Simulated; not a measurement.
# Timings for Mo3Se8: PBE, RPA@PBE and more

Mo3Se8 has 11 atoms, and is taken here as neutral and with spin multiplicity 1. A run at the RPA@PBE/def2-TZVP level (504 basis functions) needed 34 s, on one NVIDIA H100 GPU and 2 threads of an AMD EPYC 7R13 (Zen 3), building on an earlier run.

Neighbour distances: Mo–Mo 2.76 to 2.87 Å, Mo–Se 2.24 to 2.52 Å, Se–Se 2.34 Å. Single points, run with an electronic-structure code. Settings: def2-TZVP (504 functions); no search from other starts; core potential; started from an earlier run. Each run used one NVIDIA H100 GPU and 2 threads of an AMD EPYC 7R13 (Zen 3).
- PBE-D4 (density fitting; also forces): 6.5 s; energy −19414.91023 hartree, HOMO–LUMO gap 0.15 eV, dipole 5.32 D
- r²SCAN-D4 (density fitting): 6.5 s; energy −19417.65512 hartree, HOMO–LUMO gap 0.17 eV
- PBE0-D4 (density fitting): 8.5 s; energy −19415.29910 hartree, HOMO–LUMO gap 0.98 eV
- MP2 (72 frozen orbitals): 36 s; energy −19405.44982 hartree, correlation energy −3.88449 hartree
- RPA@PBE (72 frozen orbitals): 34 s; energy −19406.44453 hartree, correlation energy −5.14620 hartree

No ratio to PBE-D4 is drawn for the higher levels, since the runs differ in settings.

The RPA@PBE run was launched with `dft run in.yaml --threads 2 --pin off --events-out ev --progress --plain --max-ram 31744MiB --backend cuda --devices 0, --max-vram 18GiB`.

Each time is the wall time of a single run on a shared host, where other jobs can slow it. Other jobs may have used the GPU too. The times of the program are those of a development build of December 2026. The results hold for the settings shown, and need not be converged.
